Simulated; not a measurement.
# Al5As5 at 2 levels of theory: results, times and hardware

The system is an interface cell of composition Al5As5. A relaxation of the atoms and part of the cell at the r²SCAN level (10 atoms, 9×9×2 k mesh) took 40 s, on 4 threads of an Intel Xeon Platinum 8488C (Sapphire Rapids).

Starting cell: 10 atoms, edges of 4.014, 4.014 and 16.387 Å, angles of 90°, 90° and 120°. Relaxation of the atoms and part of the cell, run with an electronic-structure code. Further output: fields on a grid. Settings: plane waves to 500 eV with PAW (an earlier set); a 9×9×2 k mesh; no spin polarisation. r²SCAN took 40 s on 4 threads of an Intel Xeon Platinum 8488C (Sapphire Rapids). Result: gap 1.99 eV.

Another structure of this composition, at the start: 10 atoms, edges of 4.050, 4.050 and 16.534 Å, angles of 90°, 90° and 120°. Relaxation of the atoms and part of the cell, computed with an electronic-structure code. Further output: fields on a grid. Settings: plane waves to 420 eV with PAW (an earlier set); a 9×9×2 k mesh; no spin polarisation. PBE took 24 s on 4 threads of an Intel Xeon Platinum 8375C (Ice Lake). Result: gap 1.64 eV.

The r²SCAN run was launched with `dft run input.yaml --threads 4 --pin off --max-ram 10240MiB --backend cpu --events-out ev --progress --plain --runs-dir out`.

Times are wall-clock times, each measured once on a shared host, where other jobs can slow it. The program was a development build of December 2026, and later builds may differ in speed. Gaps lie between the cell's highest filled and lowest empty level on the k mesh. Results belong to these settings; their convergence is not shown here.
